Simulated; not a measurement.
The cost of calculations on C7H8

C7H8 (SMILES C#CC=CC(=C)C) has 15 atoms, and is taken here as neutral and with spin multiplicity 1. A run at the CCSD(T)/def2-SVP level (138 basis functions) finished in 57 s, on 2 threads of an Arm Neoverse V1. Every run below took under a minute.

Neighbour distances: C–C 1.22 to 1.51 Å, C–H 1.07 to 1.10 Å. Single points, run with an electronic-structure code. Each one ran with 2 threads of an Arm Neoverse V1.

Method   Basis                       Energy (hartree)  Correlation energy (hartree)  Wall time  Notes
MP2      def2-TZVPP (329 functions)  −270.84997        −1.11664                      20 s       7 frozen orbitals
CCSD(T)  def2-SVP (138 functions)    −270.46007        −1.02361                      57 s       7 frozen orbitals

No cost ratio is given, since the runs differ in settings.

Another geometry was used too. Neighbour distances: C–C 1.20 to 1.50 Å, C–H 1.05 to 1.09 Å. Single point, computed with an electronic-structure code. Settings: def2-SVP (138 functions); no search from other starts. r²SCAN-D4 took 3.6 s on 2 threads of an Arm Neoverse V1. Result: energy −271.08514 hartree, HOMO–LUMO gap 3.54 eV.

The CCSD(T)/def2-SVP run was launched with:
    dft run input.yaml --threads 2 --pin off --max-ram 5220MiB --events-out events.jsonl --progress --plain --runs-dir runs

Times are wall-clock times, each measured once on a shared host, where other jobs can slow it. The program was a development build of December 2026, and later builds may differ in speed. Unless noted, its times include a search for a lower state from other starts. The results hold for the settings shown, and need not be converged.
